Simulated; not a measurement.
# B2GeH6 at 2 levels of theory: results, times and hardware

B2GeH6 (SMILES [BH2][GeH2][BH2]) has 9 atoms, and is taken here as neutral and with spin multiplicity 1. A geometry optimisation at the PBE0-D4/def2-SVP level (90 basis functions) needed 25 s, on 1 thread of an Arm Neoverse V2.

Neighbour distances at the start: B–Ge 2.00 Å, Ge–H 1.50 to 1.51 Å, B–H 1.17 Å. Geometry optimisations, computed with an electronic-structure code. Settings: def2-SVP (90 functions).

| Method | Energy (hartree) | Dipole (D) | Wall time | Hardware |
| --- | --- | --- | --- | --- |
| BHLYP | −2129.87499 | 0.51 | 22 s | 1 thread, Arm Neoverse V1 |
| PBE0-D4 | −2129.58291 | 0.36 | 25 s | 1 thread, Arm Neoverse V2 |

No cost ratio is given, since the runs differ in hardware.

The PBE0-D4 run was launched with `dft run input.yaml --threads 1 --pin off --max-ram 2048MiB --backend cpu --events-out ev --progress --plain --runs-dir out`.

Times are wall-clock times, each measured once on a host shared with other jobs, which makes it rough. The program was a development build of December 2026, and later builds may differ in speed. Unless noted, its times include a search for a lower state from other starts. The results hold for the settings shown, and need not be converged.
